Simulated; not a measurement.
# How long does CCSD(T) take for C14H17Ru?

C14H17Ru has 32 atoms, and is taken here with a charge of +1 and with spin multiplicity 1. A run at the CCSD(T)/def2-SVP level (312 basis functions) took 16 s, on one NVIDIA H100 GPU and 2 threads of an AMD EPYC 7R13 (Zen 3), building on an earlier run. Every run below took under a minute.

Neighbour distances: Ru–C 2.18 to 2.23 Å, C–C 1.42 to 1.54 Å, C–H 1.09 to 1.11 Å. Single points, run with an electronic-structure code. Settings: no search from other starts. Each one ran with one NVIDIA H100 GPU and 2 threads of an AMD EPYC 7R13 (Zen 3).

| Method | Basis | Energy (hartree) | Correlation energy (hartree) | HOMO–LUMO gap (eV) | Wall time | Notes |
| --- | --- | --- | --- | --- | --- | --- |
| PBE-D4 | def2-SVP (312 functions) | −637.45016 | – | 3.93 | 2.5 s | core potential; started from an earlier run |
| r²SCAN-D4 | def2-TZVP (576 functions) | −638.44267 | – | 4.31 | 3.8 s | density fitting; core potential; started from an earlier run |
| HF | STO-3G (114 functions) | −4931.22414 | – | 13.08 | 1.6 s |  |
| B3LYP-D4 | def2-TZVP (576 functions) | −638.77916 | – | 6.01 | 3.1 s | density fitting; core potential; started from an earlier run |
| PBE0-D4 | def2-SVP (312 functions) | −637.47724 | – | 6.57 | 2.4 s | core potential; started from an earlier run |
| MP2 | def2-TZVP (576 functions) | −637.03362 | −2.84783 | – | 5.0 s | 14 frozen orbitals; core potential; started from an earlier run |
| CCSD(T) | def2-SVP (312 functions) | −636.10887 | −2.52923 | – | 16 s | 14 frozen orbitals; core potential; started from an earlier run |

No ratio to PBE-D4/def2-SVP is drawn for the higher levels, because of different settings or a start from an earlier run.

The CCSD(T)/def2-SVP run was launched with `dft run in.yaml --threads 2 --pin off --events-out ev --progress --plain --max-ram 22528MiB --backend cuda --devices 0, --max-vram 18GiB`.

Each time is the wall time of a single run on a host shared with other jobs, which makes it rough. Other jobs may have used the GPU too. The times of the program are those of a development build of December 2026. Results belong to these settings; their convergence is not shown here.
